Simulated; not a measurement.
# What PBE and r²SCAN cost for Hf15Si16O64

The system is a supercell of composition Hf15Si16O64 with a charge of −1 per cell. A run at the r²SCAN level (95 atoms, 1×1×1 k mesh) finished in 5.8 s, on one NVIDIA H100 GPU and 4 threads of an AMD EPYC 7R13 (Zen 3).

Cell: 95 atoms, edges of 11.159 Å, angles of 106.9°, 106.9° and 114.8°, 11.19 Å³ per atom. Single points with forces, run with an electronic-structure code. Settings: a 1×1×1 k mesh; spin-polarised; total moment held. Each one ran with one NVIDIA H100 GPU and 4 threads of an AMD EPYC 7R13 (Zen 3).
- PBE (plane waves to 420 eV with PAW (an earlier set); started from an earlier run): 3.4 s; gap 0.15 eV, largest force 0.010 eV/Å, net moment 1.00 μB
- r²SCAN (plane waves to 500 eV with PAW (an earlier set)): 5.8 s; gap 0.22 eV, largest force 0.415 eV/Å, net moment 1.00 μB

No cost ratio is given, since the runs differ in settings.

Times are wall-clock times, each measured once on a shared host, where other jobs can slow it. Other jobs may have used the GPU too. The times of the program are those of a development build of December 2026. With spin, its times can include a search for a lower state. Gaps lie between the cell's highest filled and lowest empty level on the k mesh. The 1×1×1 mesh is coarse, and a denser one would cost more. The results hold for the settings shown, and need not be converged.
